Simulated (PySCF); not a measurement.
What revPBE and PBE0 cost for C6H10ClF

C6H10ClF (SMILES FC1CCCC(Cl)C1) has 18 atoms, and is taken here as neutral and with spin multiplicity 1. An NMR calculation at the PBE0/pcSseg-1 level (193 basis functions) took 24 s in PySCF, on 1 thread of an AMD EPYC 7B13 (Zen 3). Every run below took under a minute.

Neighbour distances: C–Cl 1.79 Å, C–F 1.38 Å, C–C 1.52 to 1.53 Å, C–H 1.09 to 1.10 Å. NMR calculations, run with PySCF 2.14.0 (with in-house routines). Settings: pcSseg-1 (193 functions); density fitting; continuum solvent, benzene. Hardware for each run: 1 thread of an AMD EPYC 7B13 (Zen 3).

Method  Mean C shielding (ppm)  Mean H shielding (ppm)  HOMO–LUMO gap (eV)  Wall time
revPBE  131.1                   29.28                   6.63                21 s
PBE0    137.3                   29.30                   9.04                24 s

With matching settings and hardware, PBE0 took about 1.1 times as long as revPBE.

Times are wall-clock times, each measured once on a shared host, where other jobs can slow it. The results hold for the settings shown, and need not be converged.
